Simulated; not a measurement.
How long does CCSD(T) take for SiH2Se2?

SiH2Se2 (SMILES [SiH2]1[Se][Se]1) has 5 atoms, and is taken here as neutral and with spin multiplicity 1. A run at the CCSD(T)/def2-SVP level (92 basis functions) took 29 s, on 1 thread of an Arm Neoverse V1. Every run below took under five minutes.

Neighbour distances: Se–Se 2.42 Å, Si–Se 2.24 Å, Si–H 1.48 Å. Single points, run with an electronic-structure code. Settings: def2-SVP (92 functions). Each run used 1 thread of an Arm Neoverse V1.

Method    Energy (hartree)  Correlation energy (hartree)  HOMO–LUMO gap (eV)  Wall time  Notes
PBE       −5092.29130       –                             1.98                7.2 s
revPBE    −5092.70566       –                             2.02                7.2 s
r²SCAN    −5093.12630       –                             2.30                17 s
HF        −5089.13319       –                             9.95                3.6 s
HSE06     −5092.47267       –                             3.19                9.6 s
PBE0      −5092.47237       –                             3.96                9.6 s
ωB97M-V   −5092.86971       –                             8.11                84 s
PBE-QIDH  −5091.71128       –                             –                   14 s       23 frozen orbitals
MP2       −5089.69079       −0.55760                      –                   4.8 s      23 frozen orbitals
RPA@PBE   −5089.93844       −0.84421                      –                   15 s       23 frozen orbitals
CCSD(T)   −5089.72494       −0.59175                      –                   29 s       23 frozen orbitals

At the same numerical settings on the same kind of machine, PBE-QIDH took about 2.0 times as long as PBE, MP2 about 0.67 times and RPA@PBE about 2.0 times. A ratio under one can come from fewer iterations or a quieter host. No ratio to PBE is drawn for CCSD(T), since the runs differ in settings. MP2 gives 94 % of the correlation energy of CCSD(T).

The CCSD(T) run was launched with:
    dft run molecule.yaml --threads 1 --pin off --max-ram 2610MiB --events-out events.jsonl --progress --plain --runs-dir runs

Each time is the wall time of a single run on a host shared with other jobs, which makes it rough. The times of the program are those of a development build of December 2026. Unless noted, its times include a search for a lower state from other starts. The results hold for the settings shown, and need not be converged.
